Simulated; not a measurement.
# How long does r²SCAN take for C6H6BN?

C6H6BN (SMILES C#CC1=CC=C(N)B1) has 14 atoms, and is taken here as neutral and with spin multiplicity 1. A run at the r²SCAN-D4/def2-SVP level (142 basis functions) took 3.0 s, on 2 threads of an Intel Xeon Platinum 8259CL (Cascade Lake). Every run below took under ten seconds.

Neighbour distances include: C–N 1.36 Å, C–C 1.20 to 1.45 Å, B–C 1.55 to 1.61 Å, N–H 1.00 to 1.01 Å. Single points, run with an electronic-structure code. Each one ran with 2 threads of an Intel Xeon Platinum 8259CL (Cascade Lake).

| Method | Basis | Energy (hartree) | HOMO–LUMO gap (eV) | Wall time | Notes |
| --- | --- | --- | --- | --- | --- |
| r²SCAN-D4 | def2-SVP (142 functions) | −311.31301 | 0.88 | 3.0 s | no search from other starts |
| HF | STO-3G (46 functions) | −305.86625 | – | 0.50 s |  |

No cost ratio is given, since the runs differ in settings.

The r²SCAN-D4/def2-SVP run was launched with `dft run input.yaml --threads 2 --pin off --max-ram 5220MiB --events-out events.jsonl --progress --plain --runs-dir runs`.

Each time is the wall time of a single run on a shared host, where other jobs can slow it. The times of the program are those of a development build of December 2026. Unless noted, its times include a search for a lower state from other starts. The results hold for the settings shown, and need not be converged.
